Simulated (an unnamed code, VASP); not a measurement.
RhN at 2 levels of theory: results, times and hardware

The system is a crystal of composition RhN. A run at the r²SCAN level (4 atoms, 7×7×7 k mesh) finished in 20 s in the unnamed code, on 1 thread of an Arm Neoverse V1.

Cell: 2 atoms, space group Fm-3m, edges of 3.022 Å, angles of 60°, 9.76 Å³ per atom. Single point, computed with VASP 6.6.1. Settings: plane waves to 600 eV with PAW (N, Rh_pv); a 12×12×12 k mesh; no spin polarisation; PBEsol. Result: no gap, pressure −0.2 GPa.

Another cell: 4 atoms, space group Fm-3m, edges of 5.181 Å, angles of 33.6°, 9.46 Å³ per atom. Single point with forces and stress, run with the unnamed code. Settings: plane waves to 500 eV with PAW; a 7×7×7 k mesh; spin-polarised. r²SCAN took 20 s on 1 thread of an Arm Neoverse V1. Result: no gap, pressure 18.3 GPa, net moment 0.14 μB.

The r²SCAN run was launched with:
    dft run input.yaml --threads 1 --pin off --max-ram 2560MiB --backend cpu --events-out ev --progress --plain --runs-dir out

Times are wall-clock times, each measured once on a shared host, where other jobs can slow it. The unnamed code was a development build of December 2026, and later builds may differ in speed. With spin, its times can include a search for a lower state. Results belong to these settings; their convergence is not shown here.
